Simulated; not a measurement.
# RuBr3 at 4 levels of theory: results, times and hardware

RuBr3 has 4 atoms, and is taken here as neutral and with spin multiplicity 2. A run at the B3LYP-D4/def2-TZVP level (184 basis functions) took 22 s, on 4 threads of an Arm Neoverse V1, building on an earlier run.

Neighbour distances: Ru–Br 2.35 to 2.36 Å, Br–Br 2.73 Å. Single points, computed with an electronic-structure code. Settings: def2-TZVP (184 functions); unrestricted; no search from other starts; core potential; started from an earlier run. Hardware for each run: 4 threads of an Arm Neoverse V1.

| Method | Energy (hartree) | Dipole (D) | Wall time | Notes |
| --- | --- | --- | --- | --- |
| PBE-D4 | −7816.25705 | 2.21 | 25 s | also forces |
| r²SCAN-D4 | −7817.37637 | – | 34 s |  |
| B3LYP-D4 | −7817.49908 | – | 22 s |  |
| PBE0-D4 | −7816.47138 | – | 24 s |  |

No ratio to PBE-D4 is drawn for r²SCAN-D4, B3LYP-D4 or PBE0-D4, since the runs differ in settings. ⟨S²⟩ of the unrestricted determinant reaches 2.48, against 0.75 for a pure spin state.

The B3LYP-D4 run was launched with `dft run in.yaml --threads 4 --pin off --events-out ev --progress --plain --max-ram 4787MiB`.

Times are wall-clock times, each measured once on a host shared with other jobs, which makes it rough. The times of the program are those of a development build of December 2026. The results hold for the settings shown, and need not be converged.
